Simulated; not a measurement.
# The cost of calculations on InSiH3O4Cl2

InSiH3O4Cl2 has 11 atoms, and is taken here as neutral and with spin multiplicity 1. A run at the CCSD(T)/def2-TZVPP level needed 13 s, on one NVIDIA H100 GPU and 2 threads of an AMD EPYC 7R13 (Zen 3). Every run below took under a minute.

Neighbour distances include: In–Cl 2.33 Å, In–Si 2.89 Å, In–O 2.05 to 2.31 Å, Si–O 1.62 to 1.72 Å. Single points, run with an electronic-structure code. Settings: def2-TZVPP; core potential.

| Method | Energy (hartree) | Dipole (D) | Wall time | Hardware | Notes |
| --- | --- | --- | --- | --- | --- |
| LDA | −1696.69227 | 3.72 | 5.2 s | 8 threads, Intel Xeon at 2.5 GHz (Skylake/Cascade Lake) | also forces |
| PBE-D4 | −1702.43797 | 3.70 | 6.5 s | 8 threads, Intel Xeon at 2.5 GHz (Skylake/Cascade Lake) | also forces |
| B97M-V | −1702.87073 | 3.76 | 18 s | 8 threads, Intel Xeon at 2.5 GHz (Skylake/Cascade Lake) | also forces |
| r²SCAN-D4 | −1703.12156 | 3.77 | 12 s | 8 threads, Intel Xeon at 2.5 GHz (Skylake/Cascade Lake) | also forces |
| B3LYP-D4 | −1703.39783 | 3.69 | 17 s | 8 threads, Intel Xeon at 2.5 GHz (Skylake/Cascade Lake) | also forces |
| PBE0-D4 | −1702.53537 | 3.72 | 16 s | 8 threads, Intel Xeon at 2.5 GHz (Skylake/Cascade Lake) | also forces |
| ωB97M-V | −1703.08588 | 3.71 | 29 s | 8 threads, Intel Xeon at 2.5 GHz (Skylake/Cascade Lake) | also forces |
| PBE-QIDH | −1702.04215 | – | 19 s | 8 threads, Intel Xeon at 2.5 GHz (Skylake/Cascade Lake) |  |
| MP2 | −1700.61252 | – | 14 s | 8 threads, Intel Xeon at 2.5 GHz (Skylake/Cascade Lake) |  |
| CCSD(T) | −1700.70585 | – | 13 s | 1 × NVIDIA H100 + 2 threads, AMD EPYC 7R13 (Zen 3) |  |

On like hardware and at like settings, r²SCAN-D4 took about 1.9 times as long as PBE-D4, and ωB97M-V about 4.5 times. No ratio to PBE-D4 is drawn for PBE-QIDH, MP2 or CCSD(T), since the runs differ in hardware or settings.

The MP2 run was launched with `dft run input.yaml --threads 8 --pin off --max-ram 18432MiB --backend cpu --events-out ev --progress --plain --runs-dir out`.

Times are wall-clock times, each measured once on a shared host, where other jobs can slow it. Other jobs may have used the GPU too. The program was a development build of December 2026, and later builds may differ in speed. Unless noted, its times include a search for a lower state from other starts. Results belong to these settings; their convergence is not shown here.
